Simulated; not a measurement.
# What PBE and r²SCAN cost for K2OsBr6

The system is a crystal of composition K2OsBr6. A relaxation of cell and atoms at the r²SCAN level (9 atoms, 6×6×6 k mesh) took 11 min, on 1 thread of an Arm Neoverse N1.

Starting cell: 9 atoms, space group Fm-3m, edges of 7.308 Å, angles of 60°, 30.66 Å³ per atom. Relaxations of cell and atoms, computed with an electronic-structure code. Further output: populations. Settings: a 6×6×6 k mesh; spin-polarised.
- PBE (plane waves to 420 eV with PAW): 2.7 min on 1 thread of an Arm Neoverse V2; relaxed volume 32.56 Å³/atom, no gap, net moment 2.00 μB
- r²SCAN (plane waves to 500 eV with PAW): 11 min on 1 thread of an Arm Neoverse N1; relaxed volume 30.79 Å³/atom, no gap, net moment 2.00 μB

No ratio is drawn from the two times, since the runs differ in hardware and settings.

The r²SCAN run was launched with `dft run input.yaml --threads 1 --pin off --max-ram 2560MiB --backend cpu --events-out ev --progress --plain --runs-dir out`.

Times are wall-clock times, each measured once on a host shared with other jobs, which makes it rough. The program was a development build of December 2026, and later builds may differ in speed. With spin, its times can include a search for a lower state. Some runs may not have reached the lowest state. Results belong to these settings; their convergence is not shown here.
